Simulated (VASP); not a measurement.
# S: results and run times by method

The system is a crystal of composition S. A run at the HSE06 level (1 atom, 5×5×4 k mesh) finished in 2.0 min in VASP, with 1 MPI rank on an Intel Xeon (Emerald Rapids).

Starting cell: 1 atom, space group I4/mmm, edges of 3.488 Å, angles of 122.4°, 122.4° and 85.8°, 28.82 Å³ per atom. Relaxations of cell and atoms, run with VASP 6.6.1. Settings: plane waves to 600 eV with PAW (S); an 8×8×8 k mesh; no spin polarisation.
- PBEsol: 2.4 min with 1 MPI rank on an Intel Xeon Platinum 8559C (Emerald Rapids); relaxed volume 18.96 Å³/atom, no gap
- r²SCAN: 20 min with 1 MPI rank on an Intel Xeon 6975P-C (Granite Rapids); relaxed volume 19.81 Å³/atom, no gap

No ratio is drawn from the two times, since the runs differ in hardware. The cell relaxes to 19.81 Å³ per atom with r²SCAN, against 18.96 with PBEsol. The time of r²SCAN includes a first step with PBE, which took 6.6 s. A busy host probably lengthened the run of r²SCAN.

Another cell: 1 atom, space group I4/mmm, edges of 3.082 Å, angles of 104.7°, 104.7° and 119.6°, 22.00 Å³ per atom. Single point, computed with VASP 6.6.1. Settings: plane waves to 400 eV with PAW (S); a 5×5×4 k mesh; no spin polarisation; symmetry off. HSE06 took 2.0 min with 1 MPI rank on an Intel Xeon (Emerald Rapids). Result: no gap, pressure −17.3 GPa.

The time of HSE06 includes a first step with PBE, which took 4.1 s.

Each step of the HSE06 run was launched with `mpirun -np 1 vasp_std > vasp.out`.

Times are wall-clock times, each measured once on a host shared with other jobs, which makes it rough. The 5×5×4 mesh is coarse, and a denser one would cost more. The results hold for the settings shown, and need not be converged.
